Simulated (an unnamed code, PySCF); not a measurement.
# The cost of calculations on N2H2

N2H2 has 4 atoms, and is taken here with a charge of +1 and with spin multiplicity 2. A run at the CCSDT(Q)/cc-pVTZ level (88 basis functions) needed 15 s in the unnamed code, on one NVIDIA H100 GPU and 2 threads of an AMD EPYC 7R13 (Zen 3).

Neighbour distances: N–N 1.20 Å, N–H 1.04 Å. Single points, computed with the unnamed code. Settings: unrestricted.

| Method | Basis | Energy (hartree) | Correlation energy (hartree) | Wall time | Hardware | Notes |
| --- | --- | --- | --- | --- | --- | --- |
| PBE | cc-pVTZ (88 functions) | −110.20692 | – | 1.4 s | 1 × NVIDIA H100 + 2 threads, AMD EPYC 7R13 (Zen 3) |  |
| r²SCAN | cc-pVTZ (88 functions) | −110.27298 | – | 1.6 s | 1 × NVIDIA H100 + 2 threads, AMD EPYC 7R13 (Zen 3) |  |
| HF | cc-pVTZ (88 functions) | −109.74158 | – | 0.41 s | 1 thread, AMD EPYC 7R13 (Zen 3) |  |
| B3LYP | cc-pVTZ (88 functions) | −110.33161 | – | 1.7 s | 1 × NVIDIA H100 + 2 threads, AMD EPYC 7R13 (Zen 3) |  |
| HSE06 | cc-pVTZ (88 functions) | −110.20040 | – | 1.9 s | 1 × NVIDIA H100 + 2 threads, AMD EPYC 7R13 (Zen 3) |  |
| PBE0 | cc-pVTZ (88 functions) | −110.20573 | – | 1.6 s | 1 × NVIDIA H100 + 2 threads, AMD EPYC 7R13 (Zen 3) |  |
| B2PLYP | cc-pVTZ (88 functions) | −110.24839 | – | 1.6 s | 1 × NVIDIA H100 + 2 threads, AMD EPYC 7R13 (Zen 3) | 2 frozen orbitals |
| RPA@PBE | cc-pVTZ (88 functions) | −110.30101 | −0.58738 | 1.9 s | 1 × NVIDIA H100 + 2 threads, AMD EPYC 7R13 (Zen 3) | 2 frozen orbitals |
| CCSD(T) | cc-pVTZ (88 functions) | −110.12568 | −0.38410 | 1.8 s | 1 × NVIDIA H100 + 2 threads, AMD EPYC 7R13 (Zen 3) | 2 frozen orbitals |
| CCSD(T) | def2-QZVPP (174 functions) | −110.15506 | −0.40479 | 13 s | 4 threads, Arm Neoverse V1 | 2 frozen orbitals |
| CCSDT(Q) | cc-pVTZ (88 functions) | −110.12793 | −0.38634 | 15 s | 1 × NVIDIA H100 + 2 threads, AMD EPYC 7R13 (Zen 3) | 2 frozen orbitals |

No ratio to PBE/cc-pVTZ is drawn for the higher levels, because of different hardware or settings or searches for a lower state. ⟨S²⟩ of the unrestricted determinant reaches 0.96, against 0.75 for a pure spin state. CCSDT(Q)/cc-pVTZ lies 2.25 millihartree below CCSD(T)/cc-pVTZ. The T1 diagnostic reaches 0.049, so coupled cluster is less dependable here than usual.

Another geometry was used too. Neighbour distances: N–N 1.20 Å, N–H 1.05 Å. Single points, run with PySCF 2.14.0 (with in-house routines). Settings: unrestricted. Hardware for each run: 1 thread of an Arm Neoverse V1.

| Method | Basis | Energy (hartree) | Correlation energy (hartree) | Notes |
| --- | --- | --- | --- | --- |
| BLYP-D3(BJ) | def2-TZVP (74 functions) | −110.31714 | – | density fitting |
| M06-L | def2-TZVP (74 functions) | −110.32027 | – | density fitting |
| HF | ma-def2-TZVP (82 functions) | −109.74511 | – | density fitting |
| PBE0-D3(BJ) | def2-TZVPP (90 functions) | −110.21172 | – | density fitting |
| MP2 | ma-def2-TZVP (82 functions) | −110.07592 | −0.33077 | 2 frozen orbitals |
| CCSD(T) | ma-def2-TZVP (82 functions) | −110.12332 | −0.37817 | 2 frozen orbitals |

No ratio to BLYP-D3(BJ)/def2-TZVP is drawn for the higher levels, since the runs differ in settings. ⟨S²⟩ of the unrestricted determinant reaches 0.94, against 0.75 for a pure spin state. MP2/ma-def2-TZVP gives 87 % of the correlation energy of CCSD(T)/ma-def2-TZVP. The T1 diagnostic reaches 0.061, so coupled cluster is less dependable here than usual.

The CCSDT(Q)/cc-pVTZ run was launched with `dft run in.yaml --threads 2 --pin off --events-out ev --progress --plain --max-ram 16896MiB --backend cuda --devices 0, --max-vram 18GiB`.

Each time is the wall time of a single run on a shared host, where other jobs can slow it. Other jobs may have used the GPU too. The times of the unnamed code are those of a development build of December 2026. Unless noted, its times include a search for a lower state from other starts. The results hold for the settings shown, and need not be converged.
